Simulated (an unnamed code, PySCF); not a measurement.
# What r²SCAN cost for C7H6ClF

C7H6ClF (SMILES FC1C=CC=CC(Cl)=C1) has 15 atoms, and is taken here as neutral and with spin multiplicity 1. A run at the r²SCAN-D4/def2-SVP level (160 basis functions) took 2.5 s in the unnamed code, on 2 threads of an Intel Xeon 6975P-C (Granite Rapids).

Neighbour distances: C–Cl 1.74 Å, C–F 1.37 Å, C–C 1.34 to 1.50 Å, C–H 1.08 to 1.10 Å. Single points, computed with the unnamed code. Each one ran with 2 threads of an Intel Xeon 6975P-C (Granite Rapids).

| Method | Basis | Energy (hartree) | HOMO–LUMO gap (eV) | Wall time | Notes |
| --- | --- | --- | --- | --- | --- |
| r²SCAN-D4 | def2-SVP (160 functions) | −829.69460 | 3.90 | 2.5 s | no search from other starts |
| HF | STO-3G (55 functions) | −817.85110 | – | 0.32 s |  |

No cost ratio is given, since the runs differ in settings.

Another geometry was used too. Neighbour distances: C–Cl 1.74 Å, C–F 1.37 Å, C–C 1.35 to 1.50 Å, C–H 1.09 to 1.11 Å. NMR calculation, computed with PySCF 2.14.0 (with in-house routines). Settings: pcSseg-1 (190 functions); density fitting; BP86. Result: mean C shielding 53.4 ppm, mean H shielding 25.42 ppm, HOMO–LUMO gap 3.46 eV.

The r²SCAN-D4/def2-SVP run was launched with `dft run input.yaml --threads 2 --pin off --max-ram 5220MiB --events-out events.jsonl --progress --plain --runs-dir runs`.

Times are wall-clock times, each measured once on a host shared with other jobs, which makes it rough. The unnamed code was a development build of December 2026, and later builds may differ in speed. Unless noted, its times include a search for a lower state from other starts. The results hold for the settings shown, and need not be converged.
